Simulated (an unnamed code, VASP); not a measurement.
# Timings for Ge12Si12: HSE06 and more

The system is an interface cell of composition Ge12Si12. A run at the HSE06 level (24 atoms, 4×4×1 k mesh) needed 32 s in the unnamed code, on one NVIDIA H100 GPU and 4 threads of an AMD EPYC 7R13 (Zen 3).

Cell: 24 atoms, edges of 4.013, 4.013 and 32.568 Å, angles of 90°. Single points with forces, populations and analysis of states, run with the unnamed code. Settings: a 4×4×1 k mesh; no spin polarisation. Each one ran with one NVIDIA H100 GPU and 4 threads of an AMD EPYC 7R13 (Zen 3).

| Method | Basis | Gap (eV) | Largest force (eV/Å) | Wall time | Notes |
| --- | --- | --- | --- | --- | --- |
| r²SCAN | PAW, 500 eV | none | 0.035 | 4.1 s | also fields on a grid |
| HSE06 | PAW, 420 eV | 0.21 | 0.027 | 32 s |  |

No ratio is drawn from the two times, since the runs differ in settings.

Another structure of this composition: 24 atoms, edges of 4.001, 4.001 and 32.735 Å, angles of 90°. Single points with forces and stress, computed with VASP 6.6.1. Settings: an 8×8×1 k mesh; no spin polarisation.

| Method | Basis | Gap (eV) | Largest force (eV/Å) |
| --- | --- | --- | --- |
| PBE | PAW (Ge_d, Si), 410 eV | none | 0.059 |
| r²SCAN | PAW (Ge_d, Si), 450 eV | 0.02 | 0.031 |

The HSE06 run was launched with `dft run in.yaml --threads 4 --pin off --max-ram 42750MiB --runs-dir r --events-out ev --progress --plain --backend cuda --devices 0, --max-vram 37GiB`.

Times are wall-clock times, each measured once on a host shared with other jobs, which makes it rough. Other jobs may have used the GPU too. The unnamed code was a development build of December 2026, and later builds may differ in speed. Gaps lie between the cell's highest filled and lowest empty level on the k mesh. The results hold for the settings shown, and need not be converged.
